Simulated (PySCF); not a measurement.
# Timings for C7H12O: PBE0 and HSE06

C7H12O (SMILES CC1CCC(=O)CC1) has 20 atoms, and is taken here as neutral and with spin multiplicity 1. An NMR calculation at the HSE06/pcSseg-1 level (196 basis functions) took 78 s in PySCF, on 1 thread of an AMD EPYC.

Neighbour distances: C–O 1.21 Å, C–C 1.51 to 1.53 Å, C–H 1.09 to 1.10 Å. NMR calculations, computed with PySCF 2.14.0 (with in-house routines). Settings: pcSseg-1 (196 functions); density fitting. Each run used 1 thread of an AMD EPYC.
- HSE06 (continuum solvent, acetonitrile): 78 s; mean C shielding 125.1 ppm, mean H shielding 29.71 ppm, HOMO–LUMO gap 5.92 eV
- PBE0: 52 s; mean C shielding 127.6 ppm, mean H shielding 29.82 ppm, HOMO–LUMO gap 6.58 eV

No ratio is drawn from the two times, since the runs differ in settings.

Each time is the wall time of a single run on a shared host, where other jobs can slow it. Results belong to these settings; their convergence is not shown here.
